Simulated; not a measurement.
# Timings for Ga4Bi3P: PBE, HSE06 and more

The system is a crystal of composition Ga4Bi3P. A run at the HSE06 level (8 atoms, 4×4×4 k mesh) needed 2.5 min, on one NVIDIA H100 GPU and 2 threads of an AMD EPYC 7R13 (Zen 3). Every run below took under five minutes.

Cell: 8 atoms, space group I-42m, edges of 7.479 Å, angles of 131.7°, 131.7° and 70.7°, 28.57 Å³ per atom. Single points with forces, stress and bands on a path, computed with an electronic-structure code. Settings: no spin polarisation.
- PBE (plane waves to 420 eV with PAW; 6×6×6 mesh): 35 s on 2 threads of an AMD EPYC 7R13 (Zen 3); no gap, pressure 2.0 GPa, largest force 0.055 eV/Å
- r²SCAN (plane waves to 500 eV with PAW; 6×6×6 mesh; also fields on a grid): 36 s on 2 threads of an AMD EPYC 7R13 (Zen 3); no gap, pressure 0.0 GPa, largest force 0.004 eV/Å
- HSE06 (plane waves to 420 eV with PAW; 4×4×4 mesh; also fields on a grid): 2.5 min on one NVIDIA H100 GPU and 2 threads of an AMD EPYC 7R13 (Zen 3); gap 0.01 eV, pressure 0.1 GPa, largest force 0.056 eV/Å

No ratio to PBE is drawn for r²SCAN or HSE06, since the runs differ in hardware or settings.

Starting cell: 8 atoms, space group I-42m, edges of 7.582 Å, angles of 131.7°, 131.7° and 70.7°, 29.78 Å³ per atom. Relaxation of cell and atoms, computed with an electronic-structure code. Settings: plane waves to 500 eV with PAW; a 6×6×6 k mesh; no spin polarisation. r²SCAN took 1.9 min on 2 threads of an AMD EPYC 7R13 (Zen 3). Result: relaxed volume 28.57 Å³/atom, no gap.

The r²SCAN (relaxation) run was launched with `dft run input.yaml --threads 2 --pin off --max-ram 20275MiB --backend cpu --events-out ev --progress --plain --runs-dir out`.

Each time is the wall time of a single run on a host shared with other jobs, which makes it rough. Other jobs may have used the GPU too. The times of the program are those of a development build of December 2026. Gaps are read on the k mesh, which can miss the band edges. The results hold for the settings shown, and need not be converged.
